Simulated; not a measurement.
What BLYP and CCSD(T) cost for C2H8AlFSe

C2H8AlFSe (SMILES [CH3][Al-]([CH3])([F])[SeH2+]) has 13 atoms, and is taken here as neutral and with spin multiplicity 1. A run at the CCSD(T)/def2-TZVPP level (295 basis functions) needed 9.3 min, on 4 threads of an Arm Neoverse V1. Every run below took under ten minutes.

Neighbour distances include: Al–Se 2.73 Å, Al–F 1.68 Å, Al–C 1.96 Å, Se–H 1.47 Å. Single points, computed with an electronic-structure code. Each run used 4 threads of an Arm Neoverse V1.

Method     Basis                       Energy (hartree)  Correlation energy (hartree)  HOMO–LUMO gap (eV)  Dipole (D)  Wall time  Notes
BLYP-D4    def2-TZVPP (295 functions)  −2825.03553       –                             4.29                –           3.0 s
revPBE-D4  def2-TZVPP (295 functions)  −2824.75012       –                             4.33                –           3.0 s
B97M-V     def2-TZVPP (295 functions)  −2824.51236       –                             4.84                –           14 s
r²SCAN-D4  def2-TZVPP (295 functions)  −2824.91400       –                             4.84                3.09        7.5 s      also forces
HSE06-D4   def2-TZVPP (295 functions)  −2824.43723       –                             5.77                –           6.0 s
LC-ωPBE    def2-TZVPP (295 functions)  −2824.53328       –                             11.64               –           4.0 s
PBE0-D4    def2-TZVPP (295 functions)  −2824.45053       –                             6.56                –           5.5 s
PBE-QIDH   def2-TZVPP (295 functions)  −2824.01954       –                             –                   –           9.5 s      17 frozen orbitals
MP2        def2-QZVPP (570 functions)  −2823.18638       −1.34518                      –                   –           39 s       17 frozen orbitals
RPA@PBE    def2-TZVPP (295 functions)  −2823.31519       −1.60083                      –                   –           10 s       17 frozen orbitals
CCSD(T)    def2-TZVPP (295 functions)  −2822.84586       −1.06828                      –                   –           9.3 min    17 frozen orbitals

At the same numerical settings on the same kind of machine, PBE-QIDH/def2-TZVPP took about 3.2 times as long as BLYP-D4/def2-TZVPP, RPA@PBE/def2-TZVPP about 3.3 times and CCSD(T)/def2-TZVPP about 190 times. No ratio to BLYP-D4/def2-TZVPP is drawn for r²SCAN-D4/def2-TZVPP or MP2/def2-QZVPP, since the runs differ in settings.

The CCSD(T)/def2-TZVPP run was launched with:
    dft run in.yaml --threads 4 --pin off --events-out ev --progress --plain --max-ram 11315MiB

Times are wall-clock times, each measured once on a shared host, where other jobs can slow it. The program was a development build of December 2026, and later builds may differ in speed. Unless noted, its times include a search for a lower state from other starts. Results belong to these settings; their convergence is not shown here.
